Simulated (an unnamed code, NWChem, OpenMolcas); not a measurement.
# C2H4NOSi at 11 levels of theory: results, times and hardware

C2H4NOSi has 9 atoms, and is taken here with a charge of +1 and with spin multiplicity 1. A run at the CCSD(T)/def2-SVP level (94 basis functions) took 38 s in the unnamed code, on 1 thread of an Arm Neoverse V1.

Neighbour distances include: Si–N 1.71 Å, Si–C 1.87 Å, C–O 1.17 Å, C–N 1.19 Å. Single points, computed with the unnamed code. Settings: def2-SVP (94 functions). Each one ran with 1 thread of an Arm Neoverse V1.

| Method | Energy (hartree) | Correlation energy (hartree) | HOMO–LUMO gap (eV) | Wall time | Notes |
| --- | --- | --- | --- | --- | --- |
| BLYP | −497.50144 | – | 2.12 | 7.5 s |  |
| PBE | −497.16746 | – | 2.15 | 7.5 s |  |
| r²SCAN | −497.41029 | – | 2.52 | 16 s |  |
| HF | −495.78798 | – | 10.53 | 3.3 s |  |
| B3LYP | −497.56971 | – | 3.74 | 9.3 s |  |
| PBE0 | −497.19048 | – | 4.19 | 9.9 s |  |
| ωB97M-V | −497.45163 | – | 8.30 | 99 s |  |
| B2PLYP | −497.22340 | – | – | 15 s | 9 frozen orbitals |
| MP2 | −496.46927 | −0.68129 | – | 4.2 s | 9 frozen orbitals |
| RPA@PBE | −496.81603 | −1.08407 | – | 15 s | 9 frozen orbitals |
| CCSD(T) | −496.52511 | −0.73712 | – | 38 s | 9 frozen orbitals |

On like hardware and at like settings, B2PLYP took about 2.0 times as long as PBE, MP2 about 0.56 times and RPA@PBE about 2.0 times. A ratio under one can come from fewer iterations or a quieter host. No ratio to PBE is drawn for CCSD(T), since the runs differ in settings. MP2 gives 92 % of the correlation energy of CCSD(T).

The geometry is the same as above. Single points, computed with OpenMolcas 26.06. Settings: def2-SVP (94 functions). Each run used 1 thread of an AMD EPYC 7R43 (Zen 3).

| Method | Energy (hartree) | Correlation energy (hartree) | HOMO–LUMO gap (eV) | Notes |
| --- | --- | --- | --- | --- |
| PBE | −497.16746 | – | 2.15 |  |
| r²SCAN | −497.41029 | – | 2.52 |  |
| HF | −495.78798 | – | 10.53 |  |
| B3LYP | −497.56971 | – | 3.74 |  |
| B2PLYP | −497.22340 | – | – | 9 frozen orbitals |
| MP2 | −496.46927 | −0.68129 | – | 9 frozen orbitals |
| CCSD(T) | −496.52511 | −0.73712 | – | 9 frozen orbitals |

MP2 gives 92 % of the correlation energy of CCSD(T).

The geometry is the same as above. Single points, computed with NWChem 7.3.0. Settings: def2-SVP (94 functions). Each run used 1 thread of an Intel Xeon Platinum 8488C (Sapphire Rapids).

| Method | Energy (hartree) | Correlation energy (hartree) | HOMO–LUMO gap (eV) | Notes |
| --- | --- | --- | --- | --- |
| HF | −495.78798 | – | – |  |
| PBE0 | −497.19048 | – | 4.19 |  |
| MP2 | −496.46927 | −0.68129 | – | 9 frozen orbitals |
| CCSD(T) | −496.52511 | −0.73712 | – | 9 frozen orbitals |

No ratio to HF is drawn for PBE0, MP2 or CCSD(T), since the runs differ in settings. MP2 gives 92 % of the correlation energy of CCSD(T).

The CCSD(T) (unnamed code) run was launched with `dft run molecule.yaml --threads 1 --pin off --max-ram 3480MiB --events-out events.jsonl --progress --plain --runs-dir runs`.

Each time is the wall time of a single run on a shared host, where other jobs can slow it. The times of the unnamed code are those of a development build of December 2026. Unless noted, its times include a search for a lower state from other starts. Results belong to these settings; their convergence is not shown here.
